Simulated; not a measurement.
# ZrS2 at 2 levels of theory: results, times and hardware

The system is a crystal of composition ZrS2. A relaxation of cell and atoms at the r²SCAN+rVV10 level (6 atoms, 8×8×2 k mesh) took 12 min, on 2 threads of an Intel Xeon at 2.5 GHz (Skylake/Cascade Lake).

Starting cell: 6 atoms, space group C2/m, edges of 3.632, 3.632 and 12.674 Å, angles of 99.3°, 99.3° and 60°, 23.71 Å³ per atom. Relaxation of cell and atoms, computed with an electronic-structure code. Further output: fields on a grid. Settings: plane waves to 500 eV with PAW; an 8×8×2 k mesh; no spin polarisation. r²SCAN+rVV10 took 12 min on 2 threads of an Intel Xeon at 2.5 GHz (Skylake/Cascade Lake). Result: relaxed volume 23.12 Å³/atom, gap 1.16 eV.

Starting cell: 6 atoms, space group P1, edges of 3.630, 3.548 and 12.583 Å, angles of 100.5°, 99.6° and 60.3°, 22.97 Å³ per atom. Relaxation of cell and atoms, run with an electronic-structure code. Settings: plane waves to 420 eV with PAW; a 6×6×2 k mesh; no spin polarisation. PBEsol took 4.3 min on 2 threads of an Intel Xeon at 2.5 GHz (Skylake/Cascade Lake). Result: relaxed volume 22.96 Å³/atom, gap 0.80 eV.

The r²SCAN+rVV10 run was launched with `dft run input.yaml --threads 2 --pin off --max-ram 2211MiB --backend cpu --events-out ev --progress --plain --runs-dir out`.

Times are wall-clock times, each measured once on a host shared with other jobs, which makes it rough. The program was a development build of December 2026, and later builds may differ in speed. Gaps are read on the k mesh, which can miss the band edges. Results belong to these settings; their convergence is not shown here.
